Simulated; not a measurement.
# How long does r²SCAN take for CH2BIZn?

CH2BIZn has 6 atoms, and is taken here as neutral and with spin multiplicity 1. A run at the r²SCAN-D4/def2-SVP level (95 basis functions) needed 3.3 s, on 1 thread of an Arm Neoverse V1. Every run below took under ten seconds.

Neighbour distances include: B–I 2.16 Å, Zn–C 1.96 Å, B–C 1.43 Å, C–H 1.08 Å. Single points, run with an electronic-structure code. Each one ran with 1 thread of an Arm Neoverse V1.
- r²SCAN-D4 (def2-SVP, 95 functions; no search from other starts; core potential): 3.3 s; energy −2140.94143 hartree
- HF (STO-3G, 57 functions): 5.1 s; energy −8670.89775 hartree

No cost ratio is given, since the runs differ in settings.

The r²SCAN-D4/def2-SVP run was launched with `dft run input.yaml --threads 1 --pin off --max-ram 2610MiB --events-out events.jsonl --progress --plain --runs-dir runs`.

Times are wall-clock times, each measured once on a host shared with other jobs, which makes it rough. The program was a development build of December 2026, and later builds may differ in speed. Unless noted, its times include a search for a lower state from other starts. Results belong to these settings; their convergence is not shown here.
